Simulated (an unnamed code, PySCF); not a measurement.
# Timings for C5H4F2O2: r²SCAN, CCSD(T) and more

C5H4F2O2 (SMILES O=CC1=CCC(F)(F)O1) has 13 atoms, and is taken here as neutral and with spin multiplicity 1. A run at the CCSD(T)/def2-SVP level (146 basis functions) needed 38 s in the unnamed code, on 4 threads of an Arm Neoverse V2.

Neighbour distances: C–F 1.34 Å, C–O 1.20 to 1.39 Å, C–C 1.34 to 1.53 Å, C–H 1.09 to 1.12 Å. Single points, computed with the unnamed code. Hardware for each run: 4 threads of an Arm Neoverse V2.

| Method | Basis | Energy (hartree) | Correlation energy (hartree) | Wall time | Notes |
| --- | --- | --- | --- | --- | --- |
| MP2 | def2-TZVPP (335 functions) | −542.20519 | −1.73159 | 8.1 s | 9 frozen orbitals |
| CCSD(T) | def2-SVP (146 functions) | −541.27967 | −1.45198 | 38 s | 9 frozen orbitals |

No ratio is drawn from the two times, since the runs differ in settings.

Another geometry was used too. Neighbour distances: C–F 1.35 Å, C–O 1.20 to 1.39 Å, C–C 1.34 to 1.54 Å, C–H 1.07 to 1.10 Å. NMR calculation with field gradients, computed with PySCF 2.14.0 (with in-house routines). Settings: pcSseg-1 (173 functions); density fitting; PBE0. Result: mean C shielding 56.5 ppm, mean H shielding 25.98 ppm, HOMO–LUMO gap 5.39 eV.

Another geometry was used too. Neighbour distances: C–F 1.35 Å, C–O 1.20 to 1.38 Å, C–C 1.34 to 1.54 Å, C–H 1.07 to 1.11 Å. Single point, run with the unnamed code. Settings: def2-SVP (146 functions); no search from other starts. r²SCAN-D4 took 1.6 s on 4 threads of an Arm Neoverse V2. Result: energy −542.37154 hartree.

The CCSD(T)/def2-SVP run was launched with `dft run input.yaml --threads 4 --pin off --max-ram 7830MiB --events-out events.jsonl --progress --plain --runs-dir runs`.

Times are wall-clock times, each measured once on a host shared with other jobs, which makes it rough. The unnamed code was a development build of December 2026, and later builds may differ in speed. Unless noted, its times include a search for a lower state from other starts. Results belong to these settings; their convergence is not shown here.
